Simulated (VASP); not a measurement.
# How long does r²SCAN take for W14In?

The system is a supercell of composition W14In. A run at the r²SCAN level (15 atoms, 3×3×3 k mesh) finished in 18 min in VASP, with 1 MPI rank on an Intel Xeon.

Cell: 15 atoms, edges of 6.368 Å, angles of 90°, 17.22 Å³ per atom. Single points with forces and stress, run with VASP 6.6.1. Settings: a 3×3×3 k mesh; no spin polarisation.
- LDA (plane waves to 400 eV with PAW (In_d, W_sv)): 5.6 min with 1 MPI rank on an AMD EPYC (Zen 5); no gap, pressure −12.4 GPa, largest force 0.153 eV/Å
- PBE (plane waves to 400 eV with PAW (In_d, W_sv)): 4.9 min with 1 MPI rank on an AMD EPYC (Zen 5); no gap, pressure −0.7 GPa, largest force 0.035 eV/Å
- r²SCAN (plane waves to 440 eV with PAW (In_d, W_sv)): 18 min with 1 MPI rank on an Intel Xeon; no gap, pressure −3.9 GPa, largest force 0.045 eV/Å

No ratio to PBE is drawn for r²SCAN, since the runs differ in hardware and settings. The time of r²SCAN includes a first step with PBE, which took 6.5 min.

Each step of the r²SCAN run was launched with `mpirun -np 1 vasp_std > vasp.out`.

Times are wall-clock times, each measured once on a host shared with other jobs, which makes it rough. The results hold for the settings shown, and need not be converged.
